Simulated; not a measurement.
Ge2SiH6: results and run times by method

Ge2SiH6 (SMILES [SiH3][GeH]=[GeH2]) has 9 atoms, and is taken here as neutral and with spin multiplicity 1. A run at the r²SCAN-D4/def2-SVP level (112 basis functions) finished in 1.3 s, on 2 threads of an Intel Xeon 6975P-C (Granite Rapids). Every run below took under ten seconds.

Neighbour distances: Ge–Ge 2.47 Å, Ge–Si 2.43 Å, Ge–H 1.60 to 1.69 Å, Si–H 1.47 to 1.48 Å. Single points, computed with an electronic-structure code. Each one ran with 2 threads of an Intel Xeon 6975P-C (Granite Rapids).

Method     Basis                     Energy (hartree)  HOMO–LUMO gap (eV)  Wall time  Notes
r²SCAN-D4  def2-SVP (112 functions)  −4446.38641       1.99                1.3 s      no search from other starts
HF         STO-3G (51 functions)     −4392.48390       –                   0.26 s

No ratio is drawn from the two times, since the runs differ in settings.

The r²SCAN-D4/def2-SVP run was launched with:
    dft run input.yaml --threads 2 --pin off --max-ram 4350MiB --events-out events.jsonl --progress --plain --runs-dir runs

Each time is the wall time of a single run on a shared host, where other jobs can slow it. The times of the program are those of a development build of December 2026. Unless noted, its times include a search for a lower state from other starts. Results belong to these settings; their convergence is not shown here.
